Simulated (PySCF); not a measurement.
# C6H7FO2: results and run times by method

C6H7FO2 (SMILES C=C(F)C(C)=COC=O) has 16 atoms, and is taken here as neutral and with spin multiplicity 1. An NMR calculation at the PBE0/pcSseg-1 level (188 basis functions) needed 28 s in PySCF, on 1 thread of an Intel Xeon 6975P-C (Granite Rapids). Every run below took under a minute.

Neighbour distances: C–F 1.36 Å, C–O 1.19 to 1.38 Å, C–C 1.33 to 1.50 Å, C–H 1.07 to 1.10 Å. NMR calculations, computed with PySCF 2.14.0 (with in-house routines). Settings: density fitting. Each one ran with 1 thread of an Intel Xeon 6975P-C (Granite Rapids).
- KT3 (6-31++G**, 204 functions): 24 s; mean C shielding 92.6 ppm, mean H shielding 27.39 ppm, HOMO–LUMO gap 3.61 eV
- PBE (STO-3G, 52 functions; also field gradients and a triplet excitation): 8.3 s; mean C shielding 142.3 ppm, mean H shielding 28.68 ppm, HOMO–LUMO gap 3.73 eV
- PBE0 (pcSseg-1, 188 functions; also field gradients and fields on a grid): 28 s; mean C shielding 69.0 ppm, mean H shielding 27.09 ppm, HOMO–LUMO gap 5.56 eV

No ratio to PBE/STO-3G is drawn for PBE0/pcSseg-1, since the runs differ in settings.

Times are wall-clock times, each measured once on a shared host, where other jobs can slow it. Results belong to these settings; their convergence is not shown here.
